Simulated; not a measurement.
# Timings for YPd2Si2: PBE and r²SCAN

The system is a crystal of composition YPd2Si2. A run at the r²SCAN level (10 atoms, 8×8×4 k mesh) needed 63 s, on 1 thread of an Arm Neoverse V2. Every run below took under five minutes.

Cell: 10 atoms, space group P4/nmm, edges of 4.167, 4.167 and 9.990 Å, angles of 90°, 17.34 Å³ per atom. Single points with forces and stress, computed with an electronic-structure code. Settings: no spin polarisation. Hardware for each run: 1 thread of an Arm Neoverse V2.

| Method | Basis | k mesh | Gap (eV) | Pressure (GPa) | Largest force (eV/Å) | Wall time |
| --- | --- | --- | --- | --- | --- | --- |
| PBE | PAW, 420 eV | 6×6×2 | none | 0.0 | 0.037 | 13 s |
| r²SCAN | PAW, 500 eV | 8×8×4 | none | −2.2 | 0.095 | 63 s |

No ratio is drawn from the two times, since the runs differ in settings.

The r²SCAN run was launched with `dft run input.yaml --threads 1 --pin off --max-ram 2560MiB --backend cpu --events-out ev --progress --plain --runs-dir out`.

Each time is the wall time of a single run on a host shared with other jobs, which makes it rough. The program was a development build of December 2026, and later builds may differ in speed. The results hold for the settings shown, and need not be converged.
